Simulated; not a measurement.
# Timings for C2H10O5Si2Ti: PBE, CCSD(T) and more

C2H10O5Si2Ti has 20 atoms, and is taken here as neutral and with spin multiplicity 1. A run at the CCSD(T)/def2-TZVP level (396 basis functions) took 51 s, on one NVIDIA H100 GPU and 2 threads of an AMD EPYC 7R13 (Zen 3), building on an earlier run. Every run below took under a minute.

Neighbour distances include: Ti–Si 3.22 Å, Ti–O 1.77 to 1.83 Å, Si–O 1.68 Å, C–O 1.39 to 1.40 Å. Single points, run with an electronic-structure code. Each run used one NVIDIA H100 GPU and 2 threads of an AMD EPYC 7R13 (Zen 3).

| Method | Basis | Energy (hartree) | Correlation energy (hartree) | HOMO–LUMO gap (eV) | Dipole (D) | Wall time | Notes |
| --- | --- | --- | --- | --- | --- | --- | --- |
| PBE-D4 | def2-TZVP (396 functions) | −1886.42542 | – | 4.30 | 2.54 | 4.2 s | no search from other starts; started from an earlier run; also forces |
| B97M-V | def2-TZVP (396 functions) | −1886.95280 | – | 4.78 | – | 10 s | no search from other starts; started from an earlier run |
| r²SCAN-D4 | def2-TZVP (396 functions) | −1887.13353 | – | 4.72 | 2.55 | 6.5 s | no search from other starts; started from an earlier run; also forces |
| HF | aug-cc-pVDZ (364 functions) | −1882.59343 | – | – | – | 3.1 s |  |
| PBE0-D4 | def2-TZVP (396 functions) | −1886.48539 | – | 6.75 | – | 4.7 s | no search from other starts; started from an earlier run |
| ωB97M-V | def2-TZVP (396 functions) | −1887.16402 | – | 11.22 | – | 12 s | no search from other starts; started from an earlier run |
| B2PLYP | def2-TZVP (396 functions) | −1886.69587 | – | – | – | 8.0 s | 22 frozen orbitals; no search from other starts; started from an earlier run |
| RPA@PBE | def2-TZVP (396 functions) | −1885.91679 | −3.35082 | – | – | 6.0 s | 22 frozen orbitals; no search from other starts; started from an earlier run |
| CCSD(T) | def2-TZVP (396 functions) | −1885.02597 | −2.26125 | – | – | 51 s | 22 frozen orbitals; no search from other starts; started from an earlier run |

No ratio to PBE-D4/def2-TZVP is drawn for the higher levels, because of different settings or a start from an earlier run.

The CCSD(T)/def2-TZVP run was launched with `dft run in.yaml --threads 2 --pin off --events-out ev --progress --plain --max-ram 22528MiB --backend cuda --devices 0, --max-vram 18GiB`.

Each time is the wall time of a single run on a shared host, where other jobs can slow it. Other jobs may have used the GPU too. The times of the program are those of a development build of December 2026. Unless noted, its times include a search for a lower state from other starts. The results hold for the settings shown, and need not be converged.
